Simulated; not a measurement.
# Timings for CdZn7Te8: PBEsol and r²SCAN

The system is a periodic cell of composition CdZn7Te8. A run at the r²SCAN level (64 atoms, 1×1×1 shifted k mesh) finished in 12 s, on one NVIDIA H100 GPU and 4 threads of an AMD EPYC 7R13 (Zen 3). Every run below took under a minute.

Cell: 64 atoms, space group P1, edges of 12.237 Å, angles of 90°, 28.63 Å³ per atom. Single point with forces, populations and analysis of states, computed with an electronic-structure code. Settings: plane waves to 500 eV with PAW; a 1×1×1 shifted k mesh; no spin polarisation; symmetry off. r²SCAN took 12 s on one NVIDIA H100 GPU and 4 threads of an AMD EPYC 7R13 (Zen 3). Result: gap 2.48 eV, largest force 0.062 eV/Å.

Starting cell: 64 atoms, space group P1, edges of 12.233 Å, angles of 90°, 28.61 Å³ per atom. Relaxation of the atoms and part of the cell, computed with an electronic-structure code. Further output: populations and fields on a grid. Settings: plane waves to 420 eV with PAW; a 1×1×1 shifted k mesh; no spin polarisation; symmetry off. PBEsol took 19 s on one NVIDIA H100 GPU and 4 threads of an AMD EPYC 7R13 (Zen 3). Result: relaxed volume 28.63 Å³/atom, gap 1.97 eV.

The r²SCAN run was launched with `dft run in.yaml --threads 4 --pin off --max-ram 42750MiB --runs-dir r --events-out ev --progress --plain --backend cuda --devices 0, --max-vram 37GiB`.

Times are wall-clock times, each measured once on a shared host, where other jobs can slow it. Other jobs may have used the GPU too. The program was a development build of December 2026, and later builds may differ in speed. Gaps are read on the k mesh, which can miss the band edges. Results belong to these settings; their convergence is not shown here.
